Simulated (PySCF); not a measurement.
# The cost of calculations on C3H5ClO2

C3H5ClO2 (SMILES O=COCCCl) has 11 atoms, and is taken here as neutral and with spin multiplicity 1. An NMR calculation at the PBE0/pcSseg-1 level (134 basis functions) needed 14 s in PySCF, on 1 thread of an Arm Neoverse V1. Every run below took under a minute.

Neighbour distances: C–Cl 1.78 Å, C–O 1.19 to 1.43 Å, C–C 1.52 Å, C–H 1.09 to 1.10 Å. NMR calculations, computed with PySCF 2.14.0 (with in-house routines). Settings: pcSseg-1 (134 functions); density fitting. Each run used 1 thread of an Arm Neoverse V1.
- HCTH407 (also field gradients): 17 s; mean C shielding 93.1 ppm, mean H shielding 26.78 ppm, HOMO–LUMO gap 5.62 eV
- PBE0 (also field gradients and fields on a grid): 14 s; mean C shielding 94.6 ppm, mean H shielding 26.84 ppm, HOMO–LUMO gap 8.40 eV
- ωB97X-D: 12 s; mean C shielding 94.4 ppm, mean H shielding 26.98 ppm, HOMO–LUMO gap 12.27 eV

No ratio to HCTH407 is drawn for PBE0 or ωB97X-D, since the runs differ in settings.

Times are wall-clock times, each measured once on a host shared with other jobs, which makes it rough. Results belong to these settings; their convergence is not shown here.
